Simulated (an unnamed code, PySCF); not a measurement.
# C7H9B: results and run times by method

C7H9B (SMILES BC1C2C=CC1C=C2) has 17 atoms, and is taken here as neutral and with spin multiplicity 1. An NMR calculation at the PBE0/pcSseg-1 level (181 basis functions) needed 29 s in PySCF, on 1 thread of an Arm Neoverse V1.

Neighbour distances: C–C 1.32 to 1.55 Å, B–C 1.57 Å, C–H 1.07 to 1.10 Å, B–H 1.17 Å. NMR calculations with field gradients, computed with PySCF 2.14.0 (with in-house routines). Settings: pcSseg-1 (181 functions); density fitting. Hardware for each run: 1 thread of an Arm Neoverse V1.
- OLYP (also a triplet excitation): 46 s; mean C shielding 66.3 ppm, mean H shielding 25.67 ppm, HOMO–LUMO gap 3.21 eV
- PBE0: 29 s; mean C shielding 65.0 ppm, mean H shielding 25.56 ppm, HOMO–LUMO gap 5.19 eV

No cost ratio is given, since the runs differ in settings.

Another geometry was used too. Neighbour distances: C–C 1.32 to 1.56 Å, B–C 1.58 Å, C–H 1.07 to 1.09 Å, B–H 1.17 Å. Single point, run with the unnamed code. Settings: def2-SVP (157 functions); no search from other starts. r²SCAN-D4 result: energy −296.49514 hartree.

The r²SCAN-D4/def2-SVP run was launched with `dft run input.yaml --threads 4 --pin off --max-ram 7830MiB --events-out events.jsonl --progress --plain --runs-dir runs`.

Each time is the wall time of a single run on a host shared with other jobs, which makes it rough. The unnamed code was a development build of December 2026. The results hold for the settings shown, and need not be converged.
